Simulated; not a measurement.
# GeSiH5O2Cl at 11 levels of theory: results, times and hardware

GeSiH5O2Cl (SMILES [OH][Ge]([OH])([SiH3])[Cl]) has 10 atoms, and is taken here as neutral and with spin multiplicity 1. A run at the CCSD(T)/def2-TZVPP level (264 basis functions) took 5.5 min, on 4 threads of an Arm Neoverse V1.

Neighbour distances include: Ge–Cl 2.17 Å, Ge–Si 2.38 Å, Ge–O 1.76 to 1.77 Å, Si–H 1.48 Å. Single points, run with an electronic-structure code. Each run used 4 threads of an Arm Neoverse V1.

| Method | Basis | Energy (hartree) | Correlation energy (hartree) | HOMO–LUMO gap (eV) | Dipole (D) | Wall time | Notes |
| --- | --- | --- | --- | --- | --- | --- | --- |
| LDA | def2-TZVPP (264 functions) | −2973.44704 | – | 5.65 | – | 1.6 s |  |
| BLYP-D4 | def2-TZVPP (264 functions) | −2980.39175 | – | 5.70 | – | 2.8 s |  |
| B97M-V | def2-TZVPP (264 functions) | −2979.72535 | – | 6.49 | – | 11 s |  |
| r²SCAN-D4 | def2-TZVPP (264 functions) | −2980.21855 | – | 6.41 | 1.13 | 6.5 s | also forces |
| HSE06-D4 | def2-TZVPP (264 functions) | −2979.64349 | – | 7.28 | – | 5.5 s |  |
| LC-ωPBE | def2-TZVPP (264 functions) | −2979.77827 | – | 12.85 | – | 3.4 s |  |
| PBE0-D4 | def2-TZVPP (264 functions) | −2979.66437 | – | 8.04 | – | 4.7 s |  |
| PBE-QIDH | def2-TZVPP (264 functions) | −2979.14533 | – | – | – | 7.5 s | 21 frozen orbitals |
| MP2 | def2-QZVPP (493 functions) | −2978.09555 | −1.37995 | – | – | 39 s | 21 frozen orbitals |
| RPA@PBE | def2-TZVPP (264 functions) | −2978.23171 | −1.67266 | – | – | 7.0 s | 21 frozen orbitals |
| CCSD(T) | def2-TZVPP (264 functions) | −2977.77045 | −1.12590 | – | – | 5.5 min | 21 frozen orbitals |

With matching settings and hardware, PBE-QIDH/def2-TZVPP took about 4.7 times as long as LDA/def2-TZVPP, RPA@PBE/def2-TZVPP about 4.4 times and CCSD(T)/def2-TZVPP about 210 times. No ratio to LDA/def2-TZVPP is drawn for r²SCAN-D4/def2-TZVPP or MP2/def2-QZVPP, since the runs differ in settings.

The CCSD(T)/def2-TZVPP run was launched with `dft run in.yaml --threads 4 --pin off --events-out ev --progress --plain --max-ram 10444MiB`.

Each time is the wall time of a single run on a host shared with other jobs, which makes it rough. The program was a development build of December 2026, and later builds may differ in speed. Unless noted, its times include a search for a lower state from other starts. The results hold for the settings shown, and need not be converged.
